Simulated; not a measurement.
Timings for WGa31As32: PBEsol and HSE06

The system is a supercell of composition WGa31As32 with a charge of +3 per cell. A run at the HSE06 level (64 atoms, 1×1×1 shifted k mesh) needed 44 s, on one NVIDIA GB200 GPU and 8 threads of an Arm Neoverse V2. Every run below took under a minute.

Cell: 64 atoms, edges of 11.320 Å, angles of 90°, 22.67 Å³ per atom. Single point with forces, populations and analysis of states, computed with an electronic-structure code. Settings: plane waves to 420 eV with PAW; a 1×1×1 shifted k mesh; no spin polarisation; symmetry off. HSE06 took 44 s on one NVIDIA GB200 GPU and 8 threads of an Arm Neoverse V2. Result: largest force 0.162 eV/Å.

At one k point in this cell, the results of HSE06 may be off.

Starting cell: 64 atoms, edges of 11.320 Å, angles of 90°, 22.67 Å³ per atom. Its atoms' positions may differ from those above. Relaxation of the atoms, computed with an electronic-structure code. Further output: populations. Settings: plane waves to 420 eV with PAW; a 1×1×1 shifted k mesh; no spin polarisation; symmetry off. PBEsol took 5.6 s on one NVIDIA GB200 GPU and 8 threads of an Arm Neoverse V2. Result: gap 0.45 eV.

The HSE06 run was launched with:
    dft run in.yaml --threads 8 --pin off --max-ram 118750MiB --runs-dir r --events-out ev --progress --plain --backend cuda --devices 0, --max-vram 170GiB

Each time is the wall time of a single run on a host shared with other jobs, which makes it rough. Other jobs may have used the GPU too. The times of the program are those of a development build of December 2026. Gaps lie between the cell's highest filled and lowest empty level on the k mesh. The results hold for the settings shown, and need not be converged.
